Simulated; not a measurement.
# How long does r²SCAN take for CHNZn?

CHNZn has 4 atoms, and is taken here as neutral and with spin multiplicity 1. A run at the r²SCAN-D4/def2-SVP level (64 basis functions) took 0.97 s, on 2 threads of an Arm Neoverse V1. Every run below took under ten seconds.

Neighbour distances: Zn–C 2.25 Å, C–N 1.16 Å, C–H 1.07 Å. Single points, run with an electronic-structure code. Hardware for each run: 2 threads of an Arm Neoverse V1.

| Method | Basis | Energy (hartree) | Wall time | Notes |
| --- | --- | --- | --- | --- |
| r²SCAN-D4 | def2-SVP (64 functions) | −1872.38522 | 0.97 s | no search from other starts |
| HF | STO-3G (29 functions) | −1848.83073 | 1.1 s |  |

No cost ratio is given, since the runs differ in settings.

The r²SCAN-D4/def2-SVP run was launched with `dft run input.yaml --threads 2 --pin off --max-ram 4350MiB --events-out events.jsonl --progress --plain --runs-dir runs`.

Each time is the wall time of a single run on a shared host, where other jobs can slow it. The times of the program are those of a development build of December 2026. Unless noted, its times include a search for a lower state from other starts. The results hold for the settings shown, and need not be converged.
